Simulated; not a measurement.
Zr2CSe: results and run times by method

The system is a crystal of composition Zr2CSe. A relaxation of cell and atoms at the r²SCAN level (8 atoms, 12×12×4 k mesh) took 4.1 min, on 2 threads of an Intel Xeon at 2.5 GHz (Skylake/Cascade Lake). Every run below took under five minutes.

Starting cell: 8 atoms, space group P6_3/mmc, edges of 3.475, 3.475 and 12.630 Å, angles of 90°, 90° and 120°, 16.51 Å³ per atom. Relaxations of cell and atoms, run with an electronic-structure code. Settings: a 12×12×4 k mesh; no spin polarisation. Each one ran with 2 threads of an Intel Xeon at 2.5 GHz (Skylake/Cascade Lake).

Method      Basis        Relaxed volume (Å³/atom)  Gap (eV)  Wall time
LDA         PAW, 420 eV  15.67                     none      3.3 min
PBE-D3(BJ)  PAW, 420 eV  16.02                     none      2.7 min
r²SCAN      PAW, 500 eV  16.50                     none      4.1 min

No ratio to PBE-D3(BJ) is drawn for r²SCAN, since the runs differ in settings.

The r²SCAN run was launched with:
    dft run input.yaml --threads 2 --pin off --max-ram 5120MiB --backend cpu --events-out ev --progress --plain --runs-dir out

Times are wall-clock times, each measured once on a shared host, where other jobs can slow it. The program was a development build of December 2026, and later builds may differ in speed. Results belong to these settings; their convergence is not shown here.
